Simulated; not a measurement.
The cost of calculations on CH9BSi3

CH9BSi3 (SMILES C[SiH]1[SiH2]B1[SiH3]) has 14 atoms, and is taken here as neutral and with spin multiplicity 1. A run at the CCSD(T)/def2-TZVPP level (314 basis functions) needed 12 min, on 4 threads of an Arm Neoverse V2.

Neighbour distances include: Si–Si 2.72 Å, Si–C 1.87 Å, B–Si 1.86 to 1.98 Å, Si–H 1.49 Å. Single points, run with an electronic-structure code. Each one ran with 4 threads of an Arm Neoverse V2.

Method     Basis                       Energy (hartree)  Correlation energy (hartree)  HOMO–LUMO gap (eV)  Dipole (D)  Wall time  Notes
PBE-D4     def2-TZVPP (314 functions)  −936.28964        –                             3.15                2.98        3.4 s      also forces
r²SCAN-D4  def2-TZVPP (314 functions)  −936.71354        –                             3.48                3.05        6.0 s      also forces
B3LYP-D4   def2-TZVPP (314 functions)  −936.92808        –                             4.36                3.03        7.0 s      also forces
PBE0-D4    def2-TZVPP (314 functions)  −936.38970        –                             4.73                –           4.4 s
ωB97X-V    def2-TZVPP (314 functions)  −936.67453        –                             8.64                –           11 s
B2PLYP     def2-TZVPP (314 functions)  −936.39445        –                             –                   –           8.0 s      17 frozen orbitals
MP2        def2-QZVPP (594 functions)  −935.29466        −0.70377                      –                   –           32 s       17 frozen orbitals
CCSD(T)    def2-TZVPP (314 functions)  −935.32646        −0.76459                      –                   –           12 min     17 frozen orbitals

With matching settings and hardware, r²SCAN-D4/def2-TZVPP took about 1.8 times as long as PBE-D4/def2-TZVPP, and B3LYP-D4/def2-TZVPP about 2.1 times. No ratio to PBE-D4/def2-TZVPP is drawn for the other higher levels, since the runs differ in settings.

The CCSD(T)/def2-TZVPP run was launched with:
    dft run in.yaml --threads 4 --pin off --events-out ev --progress --plain --max-ram 10444MiB

Times are wall-clock times, each measured once on a shared host, where other jobs can slow it. The program was a development build of December 2026, and later builds may differ in speed. Unless noted, its times include a search for a lower state from other starts. Results belong to these settings; their convergence is not shown here.
